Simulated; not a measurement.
# Timings for C6H6SSe: r²SCAN, CCSD(T) and more

C6H6SSe (SMILES C=Cc1c[se]c(S)c1) has 14 atoms, and is taken here as neutral and with spin multiplicity 1. A run at the CCSD(T)/def2-SVP level (164 basis functions) finished in 90 s, on 2 threads of an Intel Xeon at 2.7 GHz. Every run below took under five minutes.

Neighbour distances include: C–Se 1.87 to 1.89 Å, C–S 1.76 Å, C–C 1.34 to 1.46 Å, S–H 1.35 Å. Single points, computed with an electronic-structure code. Each run used 2 threads of an Intel Xeon at 2.7 GHz.

| Method | Basis | Energy (hartree) | Correlation energy (hartree) | Wall time | Notes |
| --- | --- | --- | --- | --- | --- |
| MP2 | def2-TZVPP (360 functions) | −3029.52139 | −1.40553 | 26 s | 20 frozen orbitals |
| CCSD(T) | def2-SVP (164 functions) | −3028.67982 | −1.25578 | 90 s | 20 frozen orbitals |

No ratio is drawn from the two times, since the runs differ in settings.

Another geometry was used too. Neighbour distances include: C–Se 1.85 to 1.88 Å, C–S 1.76 Å, C–C 1.33 to 1.45 Å, S–H 1.33 Å. Single point, run with an electronic-structure code. Settings: def2-SVP (164 functions); no search from other starts. r²SCAN-D4 took 3.3 s on 2 threads of an Intel Xeon at 2.7 GHz. Result: energy −3031.19832 hartree, HOMO–LUMO gap 3.59 eV.

The CCSD(T)/def2-SVP run was launched with `dft run input.yaml --threads 2 --pin off --max-ram 5220MiB --events-out events.jsonl --progress --plain --runs-dir runs`.

Times are wall-clock times, each measured once on a host shared with other jobs, which makes it rough. The times of the program are those of a development build of December 2026. Unless noted, its times include a search for a lower state from other starts. The results hold for the settings shown, and need not be converged.
